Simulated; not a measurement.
# Timings for Co16N: PBE and r²SCAN

The system is a supercell of composition Co16N. A run at the r²SCAN level (17 atoms, 4×4×2 k mesh) took 2.5 min, on 8 threads of an Intel Xeon Platinum 8488C (Sapphire Rapids). Every run below took under five minutes.

Cell: 17 atoms, edges of 4.985, 4.985 and 8.065 Å, angles of 90°, 90° and 120°, 10.21 Å³ per atom. Single points with forces, computed with an electronic-structure code. Settings: spin-polarised. Hardware for each run: 8 threads of an Intel Xeon Platinum 8488C (Sapphire Rapids).

| Method | Basis | k mesh | Gap (eV) | Largest force (eV/Å) | Net moment (μB) | Wall time |
| --- | --- | --- | --- | --- | --- | --- |
| PBE | PAW (an earlier set), 420 eV | 8×8×4 | none | 0.069 | 22.79 | 3.8 min |
| r²SCAN | PAW (an earlier set), 500 eV | 4×4×2 | none | 0.214 | 25.89 | 2.5 min |

No ratio is drawn from the two times, since the runs differ in settings.

The r²SCAN run was launched with `dft run input.yaml --threads 8 --pin off --max-ram 18841MiB --backend cpu --events-out ev --progress --plain --runs-dir out`.

Times are wall-clock times, each measured once on a host shared with other jobs, which makes it rough. The program was a development build of December 2026, and later builds may differ in speed. With spin, its times can include a search for a lower state. Some runs may not have reached the lowest state. The results hold for the settings shown, and need not be converged.
